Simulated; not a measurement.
# Timings for C2H9FSi3: r²SCAN, CCSD(T) and more

C2H9FSi3 (SMILES C=C[SiH](F)[SiH2][SiH3]) has 15 atoms, and is taken here as neutral and with spin multiplicity 1. A run at the CCSD(T)/def2-SVP level (141 basis functions) took 49 s, on 2 threads of an Intel Xeon at 2.5 GHz (Skylake/Cascade Lake).

Neighbour distances include: Si–Si 2.35 Å, Si–F 1.65 Å, Si–C 1.87 Å, C–C 1.35 Å. Single points, run with an electronic-structure code. Each one ran with 2 threads of an Intel Xeon at 2.5 GHz (Skylake/Cascade Lake).

| Method | Basis | Energy (hartree) | Correlation energy (hartree) | HOMO–LUMO gap (eV) | Dipole (D) | Wall time | Notes |
| --- | --- | --- | --- | --- | --- | --- | --- |
| PBE0 | def2-SVPD (207 functions) | −1049.01940 | – | 6.77 | 1.61 | 19 s | also forces |
| MP2 | def2-TZVPP (345 functions) | −1048.30212 | −0.94492 | – | – | 41 s | 18 frozen orbitals |
| CCSD(T) | def2-SVP (141 functions) | −1047.68358 | −0.85308 | – | – | 49 s | 18 frozen orbitals |

No ratio to PBE0/def2-SVPD is drawn for MP2/def2-TZVPP or CCSD(T)/def2-SVP, since the runs differ in settings.

Another geometry was used too. Neighbour distances include: Si–Si 2.31 to 2.32 Å, Si–F 1.62 Å, Si–C 1.88 Å, C–C 1.32 Å. Single point, computed with an electronic-structure code. Settings: def2-SVP (141 functions); no search from other starts. r²SCAN-D4 took 8.8 s on 2 threads of an Intel Xeon at 2.5 GHz (Skylake/Cascade Lake). Result: energy −1049.38595 hartree, HOMO–LUMO gap 5.58 eV.

The CCSD(T)/def2-SVP run was launched with `dft run input.yaml --threads 2 --pin off --max-ram 5220MiB --events-out events.jsonl --progress --plain --runs-dir runs`.

Each time is the wall time of a single run on a host shared with other jobs, which makes it rough. The times of the program are those of a development build of December 2026. Unless noted, its times include a search for a lower state from other starts. Results belong to these settings; their convergence is not shown here.
